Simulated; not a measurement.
# How long does r²SCAN take for C5H6GeN2?

C5H6GeN2 (SMILES N#[C][GeH]([C]#N)[CH]1CC1) has 14 atoms, and is taken here as neutral and with spin multiplicity 1. A run at the r²SCAN-D4/def2-SVP level (160 basis functions) took 2.5 s, on 4 threads of an Arm Neoverse V1.

Neighbour distances include: Ge–C 1.92 to 1.96 Å, C–N 1.14 Å, C–C 1.49 to 1.50 Å, Ge–H 1.51 Å. Single points, run with an electronic-structure code. Hardware for each run: 4 threads of an Arm Neoverse V1.

| Method | Basis | Energy (hartree) | Wall time | Notes |
| --- | --- | --- | --- | --- |
| r²SCAN-D4 | def2-SVP (160 functions) | −2379.91467 | 2.5 s | no search from other starts |
| HF | STO-3G (59 functions) | −2349.74932 | 0.30 s |  |

No cost ratio is given, since the runs differ in settings.

The r²SCAN-D4/def2-SVP run was launched with `dft run input.yaml --threads 4 --pin off --max-ram 7830MiB --events-out events.jsonl --progress --plain --runs-dir runs`.

Times are wall-clock times, each measured once on a host shared with other jobs, which makes it rough. The program was a development build of December 2026, and later builds may differ in speed. Unless noted, its times include a search for a lower state from other starts. Results belong to these settings; their convergence is not shown here.
